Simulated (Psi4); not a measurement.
# How long does B2PLYP take for C2H2BN?

C2H2BN has 6 atoms, and is taken here with a charge of −1 and with spin multiplicity 2. A run at the B2PLYP/def2-SVPD level (96 basis functions) needed 52 s in Psi4, on 1 thread of an Intel Xeon Platinum 8375C (Ice Lake). Every run below took under five minutes.

Neighbour distances: C–N 1.19 Å, C–C 1.30 Å, B–C 1.47 Å, B–H 1.17 Å. Single points, computed with Psi4 1.11. Settings: def2-SVPD (96 functions); unrestricted. Each one ran with 1 thread of an Intel Xeon Platinum 8375C (Ice Lake).

| Method | Energy (hartree) | Wall time | Notes |
| --- | --- | --- | --- |
| ωB97M-V | −156.79744 | 4.1 min |  |
| B2PLYP | −156.70226 | 52 s | 4 frozen orbitals; density fitting for correlation |

No cost ratio is given, since the runs differ in settings.

The B2PLYP run was launched with `python calc.py`.

Each time is the wall time of a single run on a shared host, where other jobs can slow it. Results belong to these settings; their convergence is not shown here.
